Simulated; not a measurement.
# CH7BOS: results and run times by method

CH7BOS (SMILES [BH3-][SH+]OC) has 11 atoms, and is taken here as neutral and with spin multiplicity 1. A run at the r²SCAN-D4/def2-SVP level (95 basis functions) needed 1.4 s, on 2 threads of an Arm Neoverse V1.

Neighbour distances include: S–O 1.66 Å, B–S 1.94 Å, C–O 1.41 Å, S–H 1.36 Å. Single points, computed with an electronic-structure code. Each run used 2 threads of an Arm Neoverse V1.
- r²SCAN-D4 (def2-SVP, 95 functions; no search from other starts): 1.4 s; energy −540.16804 hartree
- HF (STO-3G, 31 functions): 0.12 s; energy −532.81441 hartree

No cost ratio is given, since the runs differ in settings.

The r²SCAN-D4/def2-SVP run was launched with `dft run input.yaml --threads 2 --pin off --max-ram 4350MiB --events-out events.jsonl --progress --plain --runs-dir runs`.

Times are wall-clock times, each measured once on a shared host, where other jobs can slow it. The times of the program are those of a development build of December 2026. Unless noted, its times include a search for a lower state from other starts. The results hold for the settings shown, and need not be converged.
